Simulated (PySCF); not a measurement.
# Timings for C3H2F2N2O2: BLYP, PBE0 and more

C3H2F2N2O2 (SMILES FC(F)Oc1ncno1) has 11 atoms, and is taken here as neutral and with spin multiplicity 1. An NMR calculation at the PBE0/pcSseg-1 level (163 basis functions) took 27 s in PySCF, on 1 thread of an Arm Neoverse V1. Every run below took under a minute.

Neighbour distances include: C–F 1.33 to 1.34 Å, N–O 1.36 Å, C–O 1.33 to 1.38 Å, C–N 1.29 to 1.36 Å. NMR calculations, run with PySCF 2.14.0 (with in-house routines). Settings: density fitting. Hardware for each run: 1 thread of an Arm Neoverse V1.

| Method | Basis | Mean C shielding (ppm) | Mean H shielding (ppm) | HOMO–LUMO gap (eV) | Wall time | Notes |
| --- | --- | --- | --- | --- | --- | --- |
| BLYP | pcseg-1 (136 functions) | 37.1 | 23.72 | 5.44 | 13 s | continuum solvent, methanol |
| PBE0 | pcSseg-1 (163 functions) | 31.7 | 23.69 | 7.75 | 27 s | also field gradients and fields on a grid |
| mPW1PW91 | pcSseg-1 (163 functions) | 30.6 | 23.73 | 7.75 | 19 s |  |

No ratio to BLYP/pcseg-1 is drawn for PBE0/pcSseg-1 or mPW1PW91/pcSseg-1, since the runs differ in settings.

Times are wall-clock times, each measured once on a host shared with other jobs, which makes it rough. The results hold for the settings shown, and need not be converged.
